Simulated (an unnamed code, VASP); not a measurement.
# B18N17S at 3 levels of theory: results, times and hardware

The system is a supercell of composition B18N17S with a charge of −1 per cell. A run at the HSE06 level (36 atoms, 1×1×1 shifted k mesh) took 12 s in the unnamed code, on 8 threads of an Arm Neoverse V2, building on an earlier run.

Cell: 36 atoms, edges of 7.465, 7.465 and 6.495 Å, angles of 90°, 90° and 120°, 8.71 Å³ per atom. Single points with forces, computed with the unnamed code. Settings: a 1×1×1 shifted k mesh; no spin polarisation. Each run used 8 threads of an Arm Neoverse V2.

| Method | Basis | Gap (eV) | Largest force (eV/Å) | Wall time | Notes |
| --- | --- | --- | --- | --- | --- |
| PBE | PAW (an earlier set), 550 eV | 1.16 | 0.029 | 1.9 s |  |
| r²SCAN | PAW (an earlier set), 500 eV | 1.30 | 0.110 | 2.7 s |  |
| HSE06 | PAW (an earlier set), 420 eV | 1.85 | 0.179 | 12 s | started from an earlier run; also populations and analysis of states |

No ratio to PBE is drawn for r²SCAN or HSE06, since the runs differ in settings. At one k point in this cell, the results of HSE06 may be off.

The cell is the same as above. Single points with forces and stress, computed with VASP 6.6.1. Settings: a 1×1×1 shifted k mesh; no spin polarisation.

| Method | Basis | Largest force (eV/Å) | Hardware | Notes |
| --- | --- | --- | --- | --- |
| PBE | PAW (B, N, S), 520 eV | 0.358 | 1 MPI rank, Intel Xeon Platinum 8481C (Sapphire Rapids) |  |
| r²SCAN | PAW (B, N, S), 580 eV | 0.133 | 1 MPI rank, Intel Xeon | symmetry off |
| HSE06 | PAW (B, N, S), 520 eV | 0.260 | 1 MPI rank, Intel Xeon | PRECFOCK = Fast; symmetry off |

The HSE06 (unnamed code) run was launched with `dft run input.yaml --threads 8 --pin off --max-ram 19783MiB --backend cpu --events-out ev --progress --plain --runs-dir out`.

Each time is the wall time of a single run on a host shared with other jobs, which makes it rough. The unnamed code was a development build of December 2026, and later builds may differ in speed. Gaps lie between the cell's highest filled and lowest empty level on the k mesh. The 1×1×1 mesh is coarse, and a denser one would cost more. Results belong to these settings; their convergence is not shown here.
